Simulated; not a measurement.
# C4H5F3OSi at 2 levels of theory: results, times and hardware

C4H5F3OSi (SMILES FC(F)(F)[SiH]1C=CCO1) has 14 atoms, and is taken here as neutral and with spin multiplicity 1. A run at the r²SCAN-D4/def2-SVP level (155 basis functions) needed 2.3 s, on 4 threads of an Arm Neoverse V1. Every run below took under ten seconds.

Neighbour distances include: Si–O 1.63 Å, Si–C 1.87 to 1.95 Å, C–F 1.35 Å, C–O 1.41 Å. Single points, computed with an electronic-structure code. Each run used 4 threads of an Arm Neoverse V1.
- r²SCAN-D4 (def2-SVP, 155 functions; no search from other starts): 2.3 s; energy −818.92440 hartree
- HF (STO-3G, 54 functions): 0.24 s; energy −806.11337 hartree

No cost ratio is given, since the runs differ in settings.

The r²SCAN-D4/def2-SVP run was launched with `dft run input.yaml --threads 4 --pin off --max-ram 7830MiB --events-out events.jsonl --progress --plain --runs-dir runs`.

Each time is the wall time of a single run on a shared host, where other jobs can slow it. The times of the program are those of a development build of December 2026. Unless noted, its times include a search for a lower state from other starts. Results belong to these settings; their convergence is not shown here.
